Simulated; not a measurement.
# What LDA and CCSD(T) cost for C3H5ClOS

C3H5ClOS (SMILES C=C(Cl)SCO) has 11 atoms, and is taken here as neutral and with spin multiplicity 1. A run at the CCSD(T)/def2-TZVPP level (278 basis functions) took 3.9 min, on 4 threads of an Arm Neoverse V2. Every run below took under five minutes.

Neighbour distances include: C–Cl 1.75 Å, C–S 1.74 to 1.83 Å, C–O 1.39 Å, C–C 1.33 Å. Single points, computed with an electronic-structure code. Hardware for each run: 4 threads of an Arm Neoverse V2.

| Method | Basis | Energy (hartree) | Correlation energy (hartree) | HOMO–LUMO gap (eV) | Dipole (D) | Wall time | Notes |
| --- | --- | --- | --- | --- | --- | --- | --- |
| LDA | def2-TZVPP (278 functions) | −1046.54427 | – | 4.05 | – | 1.3 s |  |
| BLYP-D4 | def2-TZVPP (278 functions) | −1050.96870 | – | 4.10 | – | 2.2 s |  |
| B97M-V | def2-TZVPP (278 functions) | −1050.77483 | – | 4.64 | – | 8.5 s |  |
| r²SCAN-D4 | def2-TZVPP (278 functions) | −1050.85485 | – | 4.51 | 1.61 | 4.7 s | also forces |
| HSE06-D4 | def2-TZVPP (278 functions) | −1050.48819 | – | 5.41 | – | 3.6 s |  |
| PBE0-D4 | def2-TZVPP (278 functions) | −1050.51376 | – | 6.19 | – | 3.3 s |  |
| r²SCAN0-D4 | def2-TZVPP (278 functions) | −1050.82048 | – | 6.43 | – | 5.5 s |  |
| PBE-QIDH | def2-TZVPP (278 functions) | −1050.30451 | – | – | – | 6.0 s | 14 frozen orbitals |
| MP2 | def2-QZVPP (518 functions) | −1049.68653 | −1.18712 | – | – | 26 s | 14 frozen orbitals |
| RPA@PBE | def2-TZVPP (278 functions) | −1050.16600 | −1.77120 | – | – | 5.5 s | 14 frozen orbitals |
| CCSD(T) | def2-TZVPP (278 functions) | −1049.66805 | −1.20139 | – | – | 3.9 min | 14 frozen orbitals |

With matching settings and hardware, PBE-QIDH/def2-TZVPP took about 4.6 times as long as LDA/def2-TZVPP, RPA@PBE/def2-TZVPP about 4.2 times and CCSD(T)/def2-TZVPP about 180 times. No ratio to LDA/def2-TZVPP is drawn for r²SCAN-D4/def2-TZVPP or MP2/def2-QZVPP, since the runs differ in settings.

The CCSD(T)/def2-TZVPP run was launched with `dft run in.yaml --threads 4 --pin off --events-out ev --progress --plain --max-ram 10444MiB`.

Times are wall-clock times, each measured once on a host shared with other jobs, which makes it rough. The times of the program are those of a development build of December 2026. Unless noted, its times include a search for a lower state from other starts. The results hold for the settings shown, and need not be converged.
